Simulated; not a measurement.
# What r²SCAN and CCSD(T) cost for C5H4OSe

C5H4OSe (SMILES O=Cc1ccc[se]1) has 11 atoms, and is taken here as neutral and with spin multiplicity 1. A run at the CCSD(T)/def2-SVP level (136 basis functions) took 32 s, on 4 threads of an Arm Neoverse V1. Every run below took under a minute.

Neighbour distances: C–Se 1.85 to 1.86 Å, C–O 1.21 Å, C–C 1.37 to 1.46 Å, C–H 1.09 to 1.12 Å. Single points, run with an electronic-structure code. Each one ran with 4 threads of an Arm Neoverse V1.

| Method | Basis | Energy (hartree) | Correlation energy (hartree) | HOMO–LUMO gap (eV) | Dipole (D) | Wall time | Notes |
| --- | --- | --- | --- | --- | --- | --- | --- |
| PBE0 | def2-SVPD (196 functions) | −2668.62712 | – | 5.18 | 3.80 | 6.3 s | also forces |
| MP2 | def2-TZVPP (290 functions) | −2667.73247 | −1.28965 | – | – | 10 s | 15 frozen orbitals |
| CCSD(T) | def2-SVP (136 functions) | −2666.97522 | −1.13485 | – | – | 32 s | 15 frozen orbitals |

No ratio to PBE0/def2-SVPD is drawn for MP2/def2-TZVPP or CCSD(T)/def2-SVP, since the runs differ in settings.

Another geometry was used too. Neighbour distances: C–Se 1.84 to 1.87 Å, C–O 1.21 Å, C–C 1.37 to 1.44 Å, C–H 1.08 to 1.11 Å. Single point, run with an electronic-structure code. Settings: def2-SVP (136 functions); no search from other starts. r²SCAN-D4 took 2.4 s on 4 threads of an Arm Neoverse V1. Result: energy −2669.04896 hartree.

The CCSD(T)/def2-SVP run was launched with `dft run input.yaml --threads 4 --pin off --max-ram 7830MiB --events-out events.jsonl --progress --plain --runs-dir runs`.

Times are wall-clock times, each measured once on a shared host, where other jobs can slow it. The program was a development build of December 2026, and later builds may differ in speed. Unless noted, its times include a search for a lower state from other starts. Results belong to these settings; their convergence is not shown here.
